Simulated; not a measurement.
# What LDA and CCSD(T) cost for C2H9NSSi

C2H9NSSi (SMILES NCCS[SiH3]) has 14 atoms, and is taken here as neutral and with spin multiplicity 1. A run at the CCSD(T)/def2-TZVPP level (303 basis functions) finished in 5.4 min, on 4 threads of an Intel Xeon Platinum 8581C (Emerald Rapids). Every run below took under ten minutes.

Neighbour distances include: Si–S 2.14 Å, C–S 1.81 Å, C–N 1.45 Å, C–C 1.51 Å. Single points, run with an electronic-structure code. Each one ran with 4 threads of an Intel Xeon Platinum 8581C (Emerald Rapids).

| Method | Basis | Energy (hartree) | Correlation energy (hartree) | HOMO–LUMO gap (eV) | Dipole (D) | Wall time | Notes |
| --- | --- | --- | --- | --- | --- | --- | --- |
| LDA | def2-TZVPP (303 functions) | −820.39639 | – | 5.03 | – | 1.3 s |  |
| revPBE-D4 | def2-TZVPP (303 functions) | −824.01416 | – | 5.17 | – | 1.8 s |  |
| B97M-V | def2-TZVPP (303 functions) | −823.97121 | – | 5.70 | – | 6.5 s |  |
| r²SCAN-D4 | def2-TZVPP (303 functions) | −824.02056 | – | 5.87 | 4.53 | 3.6 s | also forces |
| HSE06-D4 | def2-TZVPP (303 functions) | −823.71775 | – | 6.38 | – | 3.1 s |  |
| PBE0-D4 | def2-TZVPP (303 functions) | −823.74077 | – | 7.15 | – | 2.8 s |  |
| r²SCAN0-D4 | def2-TZVPP (303 functions) | −824.00128 | – | 7.69 | – | 4.0 s |  |
| PBE-QIDH | def2-TZVPP (303 functions) | −823.54363 | – | – | – | 5.0 s | 13 frozen orbitals |
| MP2 | def2-QZVPP (581 functions) | −822.94018 | −0.93935 | – | – | 25 s | 13 frozen orbitals |
| RPA@PBE | def2-TZVPP (303 functions) | −823.40854 | −1.49726 | – | – | 4.6 s | 13 frozen orbitals |
| CCSD(T) | def2-TZVPP (303 functions) | −822.95114 | −0.97687 | – | – | 5.4 min | 13 frozen orbitals |

With matching settings and hardware, PBE-QIDH/def2-TZVPP took about 3.8 times as long as LDA/def2-TZVPP, RPA@PBE/def2-TZVPP about 3.5 times and CCSD(T)/def2-TZVPP about 250 times. No ratio to LDA/def2-TZVPP is drawn for r²SCAN-D4/def2-TZVPP or MP2/def2-QZVPP, since the runs differ in settings.

The CCSD(T)/def2-TZVPP run was launched with `dft run in.yaml --threads 4 --pin off --events-out ev --progress --plain --max-ram 10444MiB`.

Each time is the wall time of a single run on a host shared with other jobs, which makes it rough. The times of the program are those of a development build of December 2026. Unless noted, its times include a search for a lower state from other starts. Results belong to these settings; their convergence is not shown here.
